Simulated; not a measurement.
# The cost of calculations on In2GeO4

The system is a crystal of composition In2GeO4. A run at the r²SCAN level (7 atoms, 10×10×6 k mesh) took 65 s, on 1 thread of an Intel Xeon at 2.7 GHz. Every run below took under five minutes.

Cell: 7 atoms, space group P4mm, edges of 3.772, 3.772 and 7.077 Å, angles of 90°, 14.39 Å³ per atom. Single points with forces and stress, computed with an electronic-structure code. Settings: no spin polarisation. Hardware for each run: 1 thread of an Intel Xeon at 2.7 GHz.

| Method | Basis | k mesh | Gap (eV) | Pressure (GPa) | Largest force (eV/Å) | Wall time |
| --- | --- | --- | --- | --- | --- | --- |
| PBE | PAW, 420 eV | 6×6×4 | 0.27 | 0.0 | 0.011 | 12 s |
| r²SCAN | PAW, 500 eV | 10×10×6 | 0.52 | −5.9 | 0.391 | 65 s |

No ratio is drawn from the two times, since the runs differ in settings.

The r²SCAN run was launched with `dft run input.yaml --threads 1 --pin off --max-ram 2560MiB --backend cpu --events-out ev --progress --plain --runs-dir out`.

Times are wall-clock times, each measured once on a shared host, where other jobs can slow it. The times of the program are those of a development build of December 2026. Gaps are read on the k mesh, which can miss the band edges. The results hold for the settings shown, and need not be converged.
